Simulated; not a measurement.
C5H9Al at 2 levels of theory: results, times and hardware

C5H9Al (SMILES C=C1CC1[CH2][AlH2]) has 15 atoms, and is taken here as neutral and with spin multiplicity 1. A run at the r²SCAN-D4/def2-SVP level (133 basis functions) finished in 1.1 s, on 4 threads of an Intel Xeon Platinum 8375C (Ice Lake). Every run below took under ten seconds.

Neighbour distances: Al–C 2.02 Å, C–C 1.32 to 1.53 Å, Al–H 1.55 to 1.56 Å, C–H 1.08 to 1.10 Å. Single points, run with an electronic-structure code. Each one ran with 4 threads of an Intel Xeon Platinum 8375C (Ice Lake).

Method     Basis                     Energy (hartree)  Wall time  Notes
r²SCAN-D4  def2-SVP (133 functions)  −437.91990        1.1 s      no search from other starts
HF         STO-3G (43 functions)     −431.18287        0.16 s

No cost ratio is given, since the runs differ in settings.

The r²SCAN-D4/def2-SVP run was launched with:
    dft run input.yaml --threads 4 --pin off --max-ram 7830MiB --events-out events.jsonl --progress --plain --runs-dir runs

Each time is the wall time of a single run on a host shared with other jobs, which makes it rough. The program was a development build of December 2026, and later builds may differ in speed. Unless noted, its times include a search for a lower state from other starts. Results belong to these settings; their convergence is not shown here.
